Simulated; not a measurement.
The cost of calculations on C2H7GeNOSi

C2H7GeNOSi (SMILES CO[SiH]([GeH3])C#N) has 13 atoms, and is taken here as neutral and with spin multiplicity 1. A run at the CCSD(T)/def2-SVP level (141 basis functions) finished in 37 s, on 2 threads of an Intel Xeon at 2.7 GHz. Every run below took under a minute.

Neighbour distances include: Ge–Si 2.37 Å, Si–O 1.65 Å, Si–C 1.87 Å, C–O 1.41 Å. Single points, computed with an electronic-structure code. Hardware for each run: 2 threads of an Intel Xeon at 2.7 GHz.

Method   Basis                       Energy (hartree)  Correlation energy (hartree)  Wall time  Notes
MP2      def2-TZVPP (312 functions)  −2574.68099       −1.12493                      17 s       18 frozen orbitals
CCSD(T)  def2-SVP (141 functions)    −2573.94378       −1.00759                      37 s       18 frozen orbitals

No ratio is drawn from the two times, since the runs differ in settings.

Another geometry was used too. Neighbour distances include: Ge–Si 2.34 Å, Si–O 1.62 Å, Si–C 1.88 Å, C–O 1.40 Å. Single point, run with an electronic-structure code. Settings: def2-SVP (141 functions); no search from other starts. r²SCAN-D4 took 2.5 s on 2 threads of an Intel Xeon at 2.7 GHz. Result: energy −2576.24133 hartree, HOMO–LUMO gap 5.64 eV.

The CCSD(T)/def2-SVP run was launched with:
    dft run input.yaml --threads 2 --pin off --max-ram 5220MiB --events-out events.jsonl --progress --plain --runs-dir runs

Times are wall-clock times, each measured once on a host shared with other jobs, which makes it rough. The program was a development build of December 2026, and later builds may differ in speed. Unless noted, its times include a search for a lower state from other starts. The results hold for the settings shown, and need not be converged.
